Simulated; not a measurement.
# What LDA and CCSD(T) cost for C2H9InN2

C2H9InN2 (SMILES C[CH2][In]([NH2])[NH2]) has 14 atoms, and is taken here as neutral and with spin multiplicity 1. A run at the CCSD(T)/def2-TZVPP level (300 basis functions) needed 22 min, on 4 threads of an Arm Neoverse V1.

Neighbour distances include: In–N 2.03 Å, In–C 2.15 Å, C–C 1.52 Å, N–H 1.01 Å. Single points, run with an electronic-structure code. Settings: core potential. Each one ran with 4 threads of an Arm Neoverse V1.

| Method | Basis | Energy (hartree) | Correlation energy (hartree) | HOMO–LUMO gap (eV) | Dipole (D) | Wall time | Notes |
| --- | --- | --- | --- | --- | --- | --- | --- |
| LDA | def2-TZVPP (300 functions) | −379.36298 | – | 4.04 | – | 1.8 s |  |
| revPBE-D4 | def2-TZVPP (300 functions) | −381.37529 | – | 4.08 | – | 2.9 s |  |
| B97M-V | def2-TZVPP (300 functions) | −381.33922 | – | 4.41 | – | 13 s |  |
| r²SCAN-D4 | def2-TZVPP (300 functions) | −381.31814 | – | 4.66 | 0.73 | 7.0 s | also forces |
| HSE06-D4 | def2-TZVPP (300 functions) | −381.12397 | – | 5.47 | – | 4.8 s |  |
| PBE0-D4 | def2-TZVPP (300 functions) | −381.13686 | – | 6.24 | – | 4.4 s |  |
| r²SCAN0-D4 | def2-TZVPP (300 functions) | −381.26217 | – | 6.66 | – | 7.0 s |  |
| B2PLYP | def2-TZVPP (300 functions) | −380.97995 | – | – | – | 9.0 s | 8 frozen orbitals |
| MP2 | def2-QZVPP (580 functions) | −380.50848 | −1.33158 | – | – | 37 s | 8 frozen orbitals |
| RPA@PBE | def2-TZVPP (300 functions) | −380.81308 | −1.70976 | – | – | 12 s | 8 frozen orbitals |
| CCSD(T) | def2-TZVPP (300 functions) | −380.32621 | −1.16074 | – | – | 22 min | 8 frozen orbitals |

On like hardware and at like settings, B2PLYP/def2-TZVPP took about 5.0 times as long as LDA/def2-TZVPP, RPA@PBE/def2-TZVPP about 6.4 times and CCSD(T)/def2-TZVPP about 730 times. No ratio to LDA/def2-TZVPP is drawn for r²SCAN-D4/def2-TZVPP or MP2/def2-QZVPP, since the runs differ in settings.

The CCSD(T)/def2-TZVPP run was launched with `dft run in.yaml --threads 4 --pin off --events-out ev --progress --plain --max-ram 11315MiB`.

Each time is the wall time of a single run on a shared host, where other jobs can slow it. The program was a development build of December 2026, and later builds may differ in speed. Unless noted, its times include a search for a lower state from other starts. The results hold for the settings shown, and need not be converged.
